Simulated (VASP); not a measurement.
# How long does r²SCAN take for Dy?

The system is a crystal of composition Dy. A run at the r²SCAN level (1 atom, 14×14×14 k mesh) finished in 26 min in VASP, with 1 MPI rank on an Intel Xeon Platinum 8259CL (Cascade Lake).

Cell: 1 atom, space group Fm-3m, edges of 3.638 Å, angles of 60°, 34.05 Å³ per atom. Single points with populations, run with VASP 6.6.1. Settings: spin-polarised. Each one ran with 1 MPI rank on an Intel Xeon Platinum 8259CL (Cascade Lake).
- PBE (plane waves to 600 eV with PAW (Dy); 8×8×8 mesh): 2.0 min; no gap, pressure −0.9 GPa, net moment 4.81 μB
- r²SCAN (plane waves to 800 eV with PAW (Dy); 14×14×14 mesh): 26 min; no gap, pressure −0.9 GPa, net moment 5.23 μB

No ratio is drawn from the two times, since the runs differ in settings. The time of r²SCAN includes a first step with PBE, which took 7.3 min.

Each step of the r²SCAN run was launched with `mpirun -np 1 vasp_std > vasp.out`.

Times are wall-clock times, each measured once on a shared host, where other jobs can slow it. Some runs may not have reached the lowest state. Results belong to these settings; their convergence is not shown here.
